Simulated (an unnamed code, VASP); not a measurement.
# How long does r²SCAN take for Ru3Al5?

The system is a crystal of composition Ru3Al5. A relaxation of cell and atoms at the r²SCAN level (8 atoms, 8×12×4 k mesh) finished in 70 s in the unnamed code, on 2 threads of a virtual AMD Turin (Zen 5).

Starting cell: 8 atoms, space group Pmmm, edges of 4.177, 3.103 and 8.409 Å, angles of 90°, 13.62 Å³ per atom. Relaxation of cell and atoms, computed with the unnamed code. Settings: plane waves to 500 eV with PAW; an 8×12×4 k mesh; no spin polarisation. r²SCAN took 70 s on 2 threads of a virtual AMD Turin (Zen 5). Result: relaxed volume 13.62 Å³/atom, no gap.

Another cell: 8 atoms, space group Pmmm, edges of 4.167, 3.104 and 8.392 Å, angles of 90°, 13.57 Å³ per atom. Single point with forces and stress, run with VASP 6.6.1. Settings: plane waves to 520 eV with PAW (Al, Ru_pv); a 6×6×4 k mesh; no spin polarisation; PBEsol. Result: no gap, pressure 0.2 GPa, largest force 0.034 eV/Å.

The r²SCAN run was launched with `dft run input.yaml --threads 2 --pin off --max-ram 5120MiB --backend cpu --events-out ev --progress --plain --runs-dir out`.

Times are wall-clock times, each measured once on a host shared with other jobs, which makes it rough. The unnamed code was a development build of December 2026, and later builds may differ in speed. The results hold for the settings shown, and need not be converged.
